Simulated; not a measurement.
# Timings for NbH3SO3: r²SCAN and PBE0

NbH3SO3 has 8 atoms, and is taken here as neutral and with spin multiplicity 3, which need not be its ground state. A run at the PBE0/def2-TZVPD level (233 basis functions) finished in 1.8 min, on 2 threads of an Arm Neoverse V2.

Neighbour distances: Nb–S 2.40 Å, Nb–O 1.69 to 1.89 Å, S–H 1.35 Å, O–H 0.96 Å. Single point, run with an electronic-structure code. Settings: def2-TZVPD (233 functions); unrestricted; core potential. PBE0 took 1.8 min on 2 threads of an Arm Neoverse V2. Result: energy −682.43106 hartree.

Another geometry was used too. Neighbour distances: Nb–S 2.43 Å, Nb–O 1.69 to 1.79 Å, S–H 1.33 Å, O–H 0.96 Å. Single point, run with an electronic-structure code. Settings: def2-SVP (106 functions); unrestricted; no search from other starts; core potential. r²SCAN-D4 took 8.4 s on 2 threads of an Arm Neoverse V2. Result: energy −682.27825 hartree.

The PBE0/def2-TZVPD run was launched with `dft run input.yaml --threads 2 --pin off --max-ram 5220MiB --events-out events.jsonl --progress --plain --runs-dir runs`.

Each time is the wall time of a single run on a shared host, where other jobs can slow it. The times of the program are those of a development build of December 2026. Unless noted, its times include a search for a lower state from other starts. Results belong to these settings; their convergence is not shown here.
